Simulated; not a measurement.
# Timings for CaAlSi: PBE and r²SCAN

The system is a crystal of composition CaAlSi. A relaxation of cell and atoms at the r²SCAN level (3 atoms, 12×12×10 k mesh) finished in 85 s, on 1 thread of an Arm Neoverse V1. Every run below took under five minutes.

Starting cell: 3 atoms, space group P-6m2, edges of 4.186, 4.186 and 4.429 Å, angles of 90°, 90° and 120°, 22.40 Å³ per atom. Relaxations of cell and atoms, run with an electronic-structure code. Settings: a 12×12×10 k mesh; no spin polarisation. Hardware for each run: 1 thread of an Arm Neoverse V1.

| Method | Basis | Relaxed volume (Å³/atom) | Gap (eV) | Wall time |
| --- | --- | --- | --- | --- |
| PBE | PAW, 420 eV | 22.36 | none | 44 s |
| r²SCAN | PAW, 500 eV | 22.31 | none | 85 s |

No cost ratio is given, since the runs differ in settings.

The r²SCAN run was launched with `dft run input.yaml --threads 1 --pin off --max-ram 2560MiB --backend cpu --events-out ev --progress --plain --runs-dir out`.

Times are wall-clock times, each measured once on a host shared with other jobs, which makes it rough. The times of the program are those of a development build of December 2026. Results belong to these settings; their convergence is not shown here.
